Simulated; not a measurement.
# What HF and r²SCAN cost for C3H2FMg

C3H2FMg (SMILES [C]=C=[CH][MgH-][F]) has 7 atoms, and is taken here with a charge of −1 and with spin multiplicity 1. A run at the r²SCAN-D4/def2-SVPD level (120 basis functions) took 0.64 s, on 2 threads of an AMD EPYC 9B45 (Zen 5). Every run below took under ten seconds.

Neighbour distances include: Mg–F 1.77 Å, Mg–C 2.15 Å, C–C 1.28 to 1.33 Å, Mg–H 1.63 Å. Single points, run with an electronic-structure code. Hardware for each run: 2 threads of an AMD EPYC 9B45 (Zen 5).

| Method | Basis | Energy (hartree) | Wall time | Notes |
| --- | --- | --- | --- | --- |
| r²SCAN-D4 | def2-SVPD (120 functions) | −415.01775 | 0.64 s | no search from other starts |
| HF | STO-3G (31 functions) | −408.21243 | 0.08 s |  |

No ratio is drawn from the two times, since the runs differ in settings.

The r²SCAN-D4/def2-SVPD run was launched with `dft run input.yaml --threads 2 --pin off --max-ram 4350MiB --events-out events.jsonl --progress --plain --runs-dir runs`.

Each time is the wall time of a single run on a host shared with other jobs, which makes it rough. The times of the program are those of a development build of December 2026. Unless noted, its times include a search for a lower state from other starts. The results hold for the settings shown, and need not be converged.
